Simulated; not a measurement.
# Timings for Si2SF: HF and r²SCAN

Si2SF (SMILES F[Si]#[Si][S-]) has 4 atoms, and is taken here with a charge of −1 and with spin multiplicity 1. A run at the r²SCAN-D4/def2-SVPD level (98 basis functions) finished in 7.9 s, on 1 thread of an Intel Xeon at 2.5 GHz (Skylake/Cascade Lake). Every run below took under ten seconds.

Neighbour distances: Si–S 2.10 Å, Si–Si 2.26 Å, Si–F 1.75 Å. Single points, computed with an electronic-structure code. Each one ran with 1 thread of an Intel Xeon at 2.5 GHz (Skylake/Cascade Lake).

| Method | Basis | Energy (hartree) | HOMO–LUMO gap (eV) | Wall time | Notes |
| --- | --- | --- | --- | --- | --- |
| r²SCAN-D4 | def2-SVPD (98 functions) | −1076.59487 | 0.11 | 7.9 s | no search from other starts |
| HF | STO-3G (32 functions) | −1062.15366 | – | 1.6 s |  |

No cost ratio is given, since the runs differ in settings. The highest filled level lies above zero in at least one run, where the extra charge is then held only by the finite basis. A busy host probably lengthened the run of r²SCAN-D4/def2-SVPD.

The r²SCAN-D4/def2-SVPD run was launched with `dft run input.yaml --threads 1 --pin off --max-ram 2610MiB --events-out events.jsonl --progress --plain --runs-dir runs`.

Times are wall-clock times, each measured once on a shared host, where other jobs can slow it. The times of the program are those of a development build of December 2026. Unless noted, its times include a search for a lower state from other starts. Results belong to these settings; their convergence is not shown here.
